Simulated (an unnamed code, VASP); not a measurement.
# How long does r²SCAN take for MnGa17N18?

The system is a supercell of composition MnGa17N18. A relaxation of the atoms at the r²SCAN level (36 atoms, 2×2×2 shifted k mesh) finished in 11 min in the unnamed code, on 8 threads of an Intel Xeon at 2.5 GHz (Skylake/Cascade Lake).

Starting cell: 36 atoms, edges of 7.567 Å, angles of 78.2°, 11.37 Å³ per atom. Relaxation of the atoms, run with the unnamed code. Further output: populations and fields on a grid. Settings: plane waves to 500 eV with PAW; a 2×2×2 shifted k mesh; spin-polarised. r²SCAN took 11 min on 8 threads of an Intel Xeon at 2.5 GHz (Skylake/Cascade Lake). Result: gap 0.08 eV, net moment 4.00 μB.

Another structure of this composition: 36 atoms, edges of 7.497 Å, angles of 78.2°, 11.05 Å³ per atom. Single point with forces, stress and populations, computed with VASP 6.6.1. Settings: plane waves to 520 eV with PAW (Ga_d, Mn_pv, N); a 2×2×2 shifted k mesh; spin-polarised; LDA. Result: gap 0.35 eV, pressure 0.2 GPa, largest force 1.201 eV/Å.

The forces show that the atoms are well away from equilibrium.

The r²SCAN run was launched with `dft run input.yaml --threads 8 --pin off --max-ram 20480MiB --backend cpu --events-out ev --progress --plain --runs-dir out`.

Each time is the wall time of a single run on a host shared with other jobs, which makes it rough. The times of the unnamed code are those of a development build of December 2026. With spin, its times can include a search for a lower state. Gaps lie between the cell's highest filled and lowest empty level on the k mesh. Some runs may not have reached the lowest state. The results hold for the settings shown, and need not be converged.
